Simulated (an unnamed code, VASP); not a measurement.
# What PBE and HSE06 cost for HfN

The system is a crystal of composition HfN. A run at the HSE06 level (2 atoms, 5×5×4 k mesh) needed 41 s in the unnamed code, on 2 threads of an AMD EPYC (Zen 3).

Cell: 2 atoms, space group P6/mmm, edges of 3.433, 3.433 and 3.970 Å, angles of 90°, 90° and 120°, 20.26 Å³ per atom. Single points with forces and stress, computed with the unnamed code. Settings: no spin polarisation.

| Method | Basis | k mesh | Gap (eV) | Pressure (GPa) | Wall time | Hardware | Notes |
| --- | --- | --- | --- | --- | --- | --- | --- |
| PBE | all-electron LAPW | 5×5×4 | none | −0.9 | 18 s | 1 thread, Intel Xeon at 2.5 GHz (Skylake/Cascade Lake) |  |
| r²SCAN | PAW, 500 eV | 9×9×7 | none | −1.3 | 5.6 s | 2 threads, Arm Neoverse V1 | also bands on a path |
| HF | PAW, 420 eV | 5×5×4 | none | 3.8 | 44 s | 2 threads, Arm Neoverse V1 |  |
| HSE06 | PAW, 420 eV | 5×5×4 | none | −0.8 | 41 s | 2 threads, AMD EPYC (Zen 3) |  |
| PBE0 | PAW, 420 eV | 5×5×4 | none | −2.4 | 24 s | 2 threads, Arm Neoverse V1 |  |
| PBEsol0 | PAW, 420 eV | 5×5×4 | none | −4.8 | 12 s | 1 × NVIDIA H100 + 2 threads, AMD EPYC 7R13 (Zen 3) |  |

No ratio to PBE is drawn for the higher levels, since the runs differ in hardware and settings.

The starting cell is the same as above. Relaxations of cell and atoms, computed with VASP 6.6.1. Settings: plane waves to 600 eV with PAW (Hf_pv, N); a 5×5×4 k mesh; no spin polarisation. Each run used 1 MPI rank on an Intel Xeon.

| Method | Relaxed volume (Å³/atom) | Gap (eV) |
| --- | --- | --- |
| HF | 24.75 | none |
| B3LYP | 22.22 | none |

The HSE06 run was launched with `dft run input.yaml --threads 2 --pin off --max-ram 5632MiB --backend cpu --events-out ev --progress --plain --runs-dir out`.

Each time is the wall time of a single run on a shared host, where other jobs can slow it. Other jobs may have used the GPU too. The times of the unnamed code are those of a development build of December 2026. The results hold for the settings shown, and need not be converged.
